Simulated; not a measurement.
# BPNH at 2 levels of theory: results, times and hardware

BPNH (SMILES [NH][B][P]) has 4 atoms, and is taken here as neutral and with spin multiplicity 3, which need not be its ground state. A run at the CCSD(T)/def2-TZVPP level (118 basis functions) finished in 34 s, on 1 thread of an Intel Xeon at 2.5 GHz (Skylake/Cascade Lake). Every run below took under a minute.

Neighbour distances: B–P 1.84 Å, B–N 1.26 Å, N–H 1.00 Å. Single point, computed with an electronic-structure code. Settings: def2-TZVPP (118 functions); unrestricted. CCSD(T) (7 frozen orbitals) took 34 s on 1 thread of an Intel Xeon at 2.5 GHz (Skylake/Cascade Lake). Result: energy −420.91609 hartree, correlation energy −0.43673 hartree.

Another geometry was used too. Neighbour distances: B–P 1.81 Å, B–N 1.25 Å, N–H 0.99 Å. Single point, computed with an electronic-structure code. Settings: def2-SVP (51 functions); unrestricted; no search from other starts. r²SCAN-D4 took 3.3 s on 1 thread of an Intel Xeon at 2.5 GHz (Skylake/Cascade Lake). Result: energy −421.27210 hartree.

The CCSD(T)/def2-TZVPP run was launched with `dft run input.yaml --threads 1 --pin off --max-ram 2610MiB --events-out events.jsonl --progress --plain --runs-dir runs`.

Each time is the wall time of a single run on a shared host, where other jobs can slow it. The program was a development build of December 2026, and later builds may differ in speed. Unless noted, its times include a search for a lower state from other starts. The results hold for the settings shown, and need not be converged.
